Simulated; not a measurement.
# Timings for C4H8SSi2: r²SCAN, CCSD(T) and more

C4H8SSi2 (SMILES [SiH3]c1cscc1[SiH3]) has 15 atoms, and is taken here as neutral and with spin multiplicity 1. A run at the CCSD(T)/def2-SVP level (150 basis functions) needed 81 s, on 2 threads of an Intel Xeon at 2.5 GHz (Skylake/Cascade Lake). Every run below took under five minutes.

Neighbour distances include: C–S 1.73 Å, Si–C 1.88 Å, C–C 1.38 to 1.45 Å, Si–H 1.49 Å. Single points, run with an electronic-structure code. Each run used 2 threads of an Intel Xeon at 2.5 GHz (Skylake/Cascade Lake).

| Method | Basis | Energy (hartree) | Correlation energy (hartree) | Wall time | Notes |
| --- | --- | --- | --- | --- | --- |
| MP2 | def2-TZVPP (362 functions) | −1132.65916 | −1.06479 | 67 s | 19 frozen orbitals |
| CCSD(T) | def2-SVP (150 functions) | −1132.04679 | −0.96755 | 81 s | 19 frozen orbitals |

No ratio is drawn from the two times, since the runs differ in settings.

Another geometry was used too. Neighbour distances include: C–S 1.72 Å, Si–C 1.88 Å, C–C 1.36 to 1.43 Å, Si–H 1.46 to 1.47 Å. Single point, run with an electronic-structure code. Settings: def2-SVP (150 functions); no search from other starts. r²SCAN-D4 took 7.5 s on 2 threads of an Intel Xeon at 2.5 GHz (Skylake/Cascade Lake). Result: energy −1133.80486 hartree, HOMO–LUMO gap 4.92 eV.

The CCSD(T)/def2-SVP run was launched with `dft run input.yaml --threads 2 --pin off --max-ram 5220MiB --events-out events.jsonl --progress --plain --runs-dir runs`.

Each time is the wall time of a single run on a host shared with other jobs, which makes it rough. The program was a development build of December 2026, and later builds may differ in speed. Unless noted, its times include a search for a lower state from other starts. Results belong to these settings; their convergence is not shown here.
